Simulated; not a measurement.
# CH6AlGe at 9 levels of theory: results, times and hardware

CH6AlGe has 9 atoms, and is taken here with a charge of +1 and with spin multiplicity 1. A run at the CCSD(T)/def2-SVP level (94 basis functions) took 24 s, on 1 thread of an Arm Neoverse V2. Every run below took under a minute.

Neighbour distances: Al–Ge 2.51 Å, Al–C 1.97 Å, Ge–H 1.54 to 1.55 Å, C–H 1.09 to 1.10 Å. Single points, run with an electronic-structure code. Settings: def2-SVP (94 functions). Each run used 1 thread of an Arm Neoverse V2.

| Method | Energy (hartree) | Correlation energy (hartree) | HOMO–LUMO gap (eV) | Wall time | Notes |
| --- | --- | --- | --- | --- | --- |
| BLYP | −2360.49995 | – | 2.24 | 6.9 s |  |
| PBE | −2359.95749 | – | 2.31 | 6.9 s |  |
| r²SCAN | −2360.41356 | – | 2.65 | 15 s |  |
| HF | −2357.99235 | – | 9.23 | 2.9 s |  |
| B3LYP | −2360.54698 | – | 3.63 | 9.0 s |  |
| BHLYP | −2360.42620 | – | 5.74 | 9.9 s |  |
| PBE0 | −2360.04615 | – | 4.06 | 8.7 s |  |
| MP2 | −2358.41932 | −0.42696 | – | 3.9 s | 15 frozen orbitals |
| CCSD(T) | −2358.47033 | −0.47797 | – | 24 s | 15 frozen orbitals |

With matching settings and hardware, r²SCAN took about 2.2 times as long as PBE, PBE0 about 1.3 times and MP2 about 0.57 times. A ratio under one can come from fewer iterations or a quieter host. No ratio to PBE is drawn for CCSD(T), since the runs differ in settings. MP2 gives 89 % of the correlation energy of CCSD(T).

The CCSD(T) run was launched with `dft run molecule.yaml --threads 1 --pin off --max-ram 2610MiB --events-out events.jsonl --progress --plain --runs-dir runs`.

Each time is the wall time of a single run on a host shared with other jobs, which makes it rough. The times of the program are those of a development build of December 2026. Unless noted, its times include a search for a lower state from other starts. The results hold for the settings shown, and need not be converged.
